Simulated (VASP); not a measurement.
# How long does r²SCAN take for Ba4HfTi3O12?

The system is a supercell of composition Ba4HfTi3O12. A run at the r²SCAN level (20 atoms, 3×3×3 k mesh) took 25 min in VASP, with 1 MPI rank on an Intel Xeon Platinum 8259CL (Cascade Lake).

Cell: 20 atoms, edges of 6.939 Å, angles of 109.5°, 12.86 Å³ per atom. Single points with forces and stress, computed with VASP 6.6.1. Settings: plane waves to 520 eV with PAW (Ba_sv, Hf_pv, O, Ti_sv); a 3×3×3 k mesh; no spin polarisation.

| Method | Gap (eV) | Pressure (GPa) | Largest force (eV/Å) | Wall time | Hardware | Notes |
| --- | --- | --- | --- | --- | --- | --- |
| PBE | 2.10 | 9.3 | 0.185 | 2.7 min | 1 MPI rank, AMD EPYC 9R45 (Zen 5) | also fields on a grid |
| r²SCAN | 2.52 | 6.2 | 0.250 | 25 min | 1 MPI rank, Intel Xeon Platinum 8259CL (Cascade Lake) | also field gradients |

No ratio is drawn from the two times, since the runs differ in hardware and settings. The gap is 0.42 eV wider with r²SCAN than with PBE. The time of r²SCAN includes a first step with PBE, which took 6.2 min.

Each step of the r²SCAN run was launched with `mpirun -np 1 vasp_std > vasp.out`.

Times are wall-clock times, each measured once on a shared host, where other jobs can slow it. Gaps lie between the cell's highest filled and lowest empty level on the k mesh. Results belong to these settings; their convergence is not shown here.
